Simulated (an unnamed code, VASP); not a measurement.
# How long does HSE06 take for GaAs?

The system is a periodic cell of composition GaAs. A run at the HSE06 level (2 atoms, 6×6×6 k mesh) needed 13 min in VASP, with 1 MPI rank on an Intel Xeon 6975P-C (Granite Rapids).

Cell: 2 atoms, edges of 4.033 Å, angles of 59.7°, 23.04 Å³ per atom. Single points with forces and stress, computed with VASP 6.6.1. Settings: plane waves to 520 eV with PAW (As, Ga_d).

| Method | k mesh | Gap (eV) | Pressure (GPa) | Largest force (eV/Å) | Wall time | Hardware | Notes |
| --- | --- | --- | --- | --- | --- | --- | --- |
| PBE | 8×8×8 | 0.36 | 2.0 | 0.000 | 37 s | 1 MPI rank, Intel Xeon Platinum 8259CL (Cascade Lake) | no spin polarisation |
| r²SCAN+SOC | 8×8×8 | – | −0.8 | 0.005 | 52 min | 1 MPI rank, Intel Xeon Platinum 8375C (Ice Lake) | noncollinear spin; also populations and fields on a grid |
| HSE06 | 6×6×6 | 1.25 | −0.4 | 0.004 | 13 min | 1 MPI rank, Intel Xeon 6975P-C (Granite Rapids) | PRECFOCK = Fast; no spin polarisation |

No ratio to PBE is drawn for r²SCAN+SOC or HSE06, since the runs differ in hardware and settings. The time of HSE06 includes a first step with PBE, which took 12 s. A busy host probably lengthened the run of r²SCAN+SOC.

Starting cell: 2 atoms, space group R3m, edges of 4.122 Å, angles of 59°, 24.19 Å³ per atom. Relaxations of the atoms, run with the unnamed code. Settings: an 8×8×8 k mesh; no spin polarisation.

| Method | Basis | Gap (eV) |
| --- | --- | --- |
| PBE | PAW, 420 eV | none |
| r²SCAN | PAW, 500 eV | 0.42 |

Each step of the HSE06 run was launched with `mpirun -np 1 vasp_std > vasp.out`.

Times are wall-clock times, each measured once on a shared host, where other jobs can slow it. Gaps are read on the k mesh, which can miss the band edges. Results belong to these settings; their convergence is not shown here.
